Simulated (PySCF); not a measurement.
# The cost of calculations on C6H4O4

C6H4O4 (SMILES O=Cc1cc(C(=O)O)co1) has 14 atoms, and is taken here as neutral and with spin multiplicity 1. An NMR calculation at the CAM-B3LYP/pcSseg-1 level (190 basis functions) took 20 s in PySCF, on 1 thread of an AMD EPYC 9R45 (Zen 5).

Neighbour distances: C–O 1.20 to 1.36 Å, C–C 1.38 to 1.47 Å, O–H 0.97 Å, C–H 1.07 to 1.11 Å. NMR calculation, run with PySCF 2.14.0 (with in-house routines). Settings: pcSseg-1 (190 functions); density fitting. CAM-B3LYP took 20 s on 1 thread of an AMD EPYC 9R45 (Zen 5). Result: mean C shielding 27.5 ppm, mean H shielding 23.58 ppm, HOMO–LUMO gap 7.89 eV.

Neighbour distances: C–O 1.20 to 1.36 Å, C–C 1.38 to 1.47 Å, O–H 0.97 Å, C–H 1.07 to 1.11 Å. NMR calculation, computed with PySCF 2.14.0 (with in-house routines). Settings: pcSseg-1 (190 functions); density fitting. revPBE took 37 s on 1 thread of an Arm Neoverse V2. Result: mean C shielding 34.5 ppm, mean H shielding 23.70 ppm, HOMO–LUMO gap 3.18 eV.

Times are wall-clock times, each measured once on a host shared with other jobs, which makes it rough. The results hold for the settings shown, and need not be converged.
